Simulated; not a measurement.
# The cost of calculations on CH4FOSi

CH4FOSi (SMILES O[CH+][SiH2]F) has 8 atoms, and is taken here with a charge of +1 and with spin multiplicity 1. A geometry optimisation at the PBE0/def2-SVP level (80 basis functions) took 16 s, on 1 thread of an Intel Xeon Platinum 8559C (Emerald Rapids).

Neighbour distances at the start include: Si–F 1.60 Å, Si–C 1.96 Å, C–O 1.24 Å, Si–H 1.45 Å. Geometry optimisations, run with an electronic-structure code. Settings: def2-SVP (80 functions).
- PBE: 22 s on 1 thread of an AMD EPYC 7R43 (Zen 3); energy −504.15936 hartree
- PBE0: 16 s on 1 thread of an Intel Xeon Platinum 8559C (Emerald Rapids); energy −504.18880 hartree

No cost ratio is given, since the runs differ in hardware and settings.

The PBE0 run was launched with `dft run input.yaml --threads 1 --pin off --max-ram 2048MiB --backend cpu --events-out ev --progress --plain --runs-dir out`.

Times are wall-clock times, each measured once on a shared host, where other jobs can slow it. The times of the program are those of a development build of December 2026. Unless noted, its times include a search for a lower state from other starts. Results belong to these settings; their convergence is not shown here.
